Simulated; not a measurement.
# Al2SiH2OCl at 2 levels of theory: results, times and hardware

Al2SiH2OCl (SMILES [Si][AlH][O][AlH][Cl]) has 7 atoms, and is taken here as neutral and with spin multiplicity 2. A run at the r²SCAN-D4/def2-SVP level (96 basis functions) needed 6.9 s, on 2 threads of an Intel Xeon Platinum 8259CL (Cascade Lake).

Neighbour distances: Al–Cl 2.03 Å, Al–Si 2.38 Å, Al–O 1.66 to 1.72 Å, Al–H 1.52 to 1.58 Å. Single points, computed with an electronic-structure code. Settings: unrestricted. Each run used 2 threads of an Intel Xeon Platinum 8259CL (Cascade Lake).
- r²SCAN-D4 (def2-SVP, 96 functions; no search from other starts): 6.9 s; energy −1310.45998 hartree
- HF (STO-3G, 43 functions): 1.6 s; energy −1293.27535 hartree

No ratio is drawn from the two times, since the runs differ in settings. ⟨S²⟩ of the unrestricted determinant reaches 0.94, against 0.75 for a pure spin state.

The r²SCAN-D4/def2-SVP run was launched with `dft run input.yaml --threads 2 --pin off --max-ram 4350MiB --events-out events.jsonl --progress --plain --runs-dir runs`.

Each time is the wall time of a single run on a host shared with other jobs, which makes it rough. The times of the program are those of a development build of December 2026. Unless noted, its times include a search for a lower state from other starts. Results belong to these settings; their convergence is not shown here.
